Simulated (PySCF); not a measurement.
# CLrO at 2 levels of theory: results, times and hardware

CLrO has 3 atoms, and is taken here with a charge of +3 and with spin multiplicity 1. A run at the ωB97X level (115 basis functions) took 9.4 s in PySCF, on 2 threads of an Arm Neoverse V1, building on an earlier run. Every run below took under ten seconds.

Neighbour distances: Lr–C 2.48 Å, C–O 1.11 Å. Single points with forces, run with PySCF 2.14.0. Settings: Lr Stuttgart RSC 1997 with ECP60, C def2-SVP, O def2-SVP (115 functions); density fitting; started from an earlier run. Each one ran with 2 threads of an Arm Neoverse V1.

| Method | Energy (hartree) | HOMO–LUMO gap (eV) | Wall time |
| --- | --- | --- | --- |
| BLYP | −1120.68827 | 4.65 | 7.5 s |
| ωB97X | −1120.53471 | 12.57 | 9.4 s |

No ratio is drawn from the two times, because of a start from an earlier run.

The ωB97X run was launched with `OMP_NUM_THREADS=2 python run.py`.

Times are wall-clock times, each measured once on a host shared with other jobs, which makes it rough. The results hold for the settings shown, and need not be converged.
